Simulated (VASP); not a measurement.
# The cost of calculations on Ca7VF16

The system is a supercell of composition Ca7VF16 with a charge of +1 per cell. A run at the r²SCAN level (24 atoms, 3×3×3 k mesh) needed 9.0 min in VASP, with 4 MPI ranks on an AMD EPYC 7R13 (Zen 3).

Cell: 24 atoms, edges of 7.724 Å, angles of 60°, 13.58 Å³ per atom. Single points with forces, stress and populations, run with VASP 6.6.1. Settings: a 3×3×3 k mesh; spin-polarised.

| Method | Basis | Largest force (eV/Å) | Net moment (μB) | Wall time | Hardware | Notes |
| --- | --- | --- | --- | --- | --- | --- |
| PBE | PAW (Ca_sv, F, V_sv), 520 eV | 0.009 | 2.00 | 10 min | 1 MPI rank, AMD EPYC (Zen 5) | also fields on a grid |
| r²SCAN | PAW (Ca_sv, F, V_sv), 580 eV | 0.074 | 2.00 | 9.0 min | 4 MPI ranks, AMD EPYC 7R13 (Zen 3) | also field gradients |

No ratio is drawn from the two times, since the runs differ in hardware and settings. The time of r²SCAN includes a first step with PBE, which took 2.7 min.

Each step of the r²SCAN run was launched with `mpirun -np 4 vasp_std > vasp.out`.

Each time is the wall time of a single run on a host shared with other jobs, which makes it rough. Results belong to these settings; their convergence is not shown here.
